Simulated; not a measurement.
# CH5NNaS at 2 levels of theory: results, times and hardware

CH5NNaS (SMILES C[S+]1[NH2+][Na-]1) has 9 atoms, and is taken here with a charge of +1 and with spin multiplicity 1. A run at the r²SCAN-D4/def2-SVP level (86 basis functions) finished in 3.9 s, on 2 threads of an AMD EPYC (Zen 3).

Neighbour distances include: Na–S 2.72 Å, N–S 1.74 Å, C–S 1.81 Å, Na–N 2.43 Å. Single points, computed with an electronic-structure code. Hardware for each run: 2 threads of an AMD EPYC (Zen 3).
- r²SCAN-D4 (def2-SVP, 86 functions; no search from other starts): 3.9 s; energy −655.79973 hartree
- HF (STO-3G, 33 functions): 0.99 s; energy −647.04557 hartree

No ratio is drawn from the two times, since the runs differ in settings.

The r²SCAN-D4/def2-SVP run was launched with `dft run input.yaml --threads 2 --pin off --max-ram 4350MiB --events-out events.jsonl --progress --plain --runs-dir runs`.

Each time is the wall time of a single run on a host shared with other jobs, which makes it rough. The program was a development build of December 2026, and later builds may differ in speed. Unless noted, its times include a search for a lower state from other starts. Results belong to these settings; their convergence is not shown here.
